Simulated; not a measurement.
# What HF and r²SCAN cost for C4H3Li

C4H3Li has 8 atoms, and is taken here as neutral and with spin multiplicity 1. A run at the r²SCAN-D4/def2-SVP level (80 basis functions) needed 2.8 s, on 2 threads of an Intel Xeon at 2.5 GHz (Skylake/Cascade Lake). Every run below took under ten seconds.

Neighbour distances: C–C 1.21 to 1.42 Å, Li–C 1.91 to 2.42 Å, C–H 1.05 to 1.09 Å. Single points, run with an electronic-structure code. Each one ran with 2 threads of an Intel Xeon at 2.5 GHz (Skylake/Cascade Lake).
- r²SCAN-D4 (def2-SVP, 80 functions; no search from other starts): 2.8 s; energy −161.41378 hartree
- HF (STO-3G, 28 functions): 0.53 s; energy −158.54770 hartree

No ratio is drawn from the two times, since the runs differ in settings.

The r²SCAN-D4/def2-SVP run was launched with `dft run input.yaml --threads 2 --pin off --max-ram 4350MiB --events-out events.jsonl --progress --plain --runs-dir runs`.

Times are wall-clock times, each measured once on a shared host, where other jobs can slow it. The program was a development build of December 2026, and later builds may differ in speed. Unless noted, its times include a search for a lower state from other starts. The results hold for the settings shown, and need not be converged.
